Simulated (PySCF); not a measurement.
# Timings for C2H7BBrO: BLYP, PBE0 and more

C2H7BBrO (SMILES CC[BH-](O)Br) has 12 atoms, and is taken here with a charge of −1 and with spin multiplicity 1. A run at the PBE0/def2-SVP level (123 basis functions) took 86 s in PySCF, on 1 thread of an Intel Xeon at 2.7 GHz. Every run below took under five minutes.

Neighbour distances include: B–Br 2.14 Å, B–O 1.44 Å, C–C 1.53 Å, B–C 1.63 Å. Single points with forces, run with PySCF 2.14.0. Each one ran with 1 thread of an Intel Xeon at 2.7 GHz.

| Method | Basis | Energy (hartree) | HOMO–LUMO gap (eV) | Wall time | Notes |
| --- | --- | --- | --- | --- | --- |
| BLYP | aug-cc-pVDZ (191 functions) | −2754.72718 | 3.28 | 3.4 min |  |
| r²SCAN | 6-311G** (158 functions) | −2754.68369 | 6.20 | 3.2 min |  |
| HF | def2-SVP (123 functions) | −2751.43602 | 13.60 | 26 s |  |
| B3LYP | 6-31G* (109 functions) | −2754.51278 | 8.04 | 88 s | Cartesian functions |
| PBE0 | def2-SVP (123 functions) | −2753.82937 | 7.67 | 86 s |  |
| TPSSh | def2-SVP (123 functions) | −2754.27454 | 6.74 | 2.2 min |  |

With matching settings and hardware, PBE0/def2-SVP took about 3.3 times as long as HF/def2-SVP. No ratio to HF/def2-SVP is drawn for B3LYP/6-31G*, since the runs differ in settings.

The PBE0/def2-SVP run was launched with `OMP_NUM_THREADS=1 python calc.py`.

Each time is the wall time of a single run on a host shared with other jobs, which makes it rough. Results belong to these settings; their convergence is not shown here.
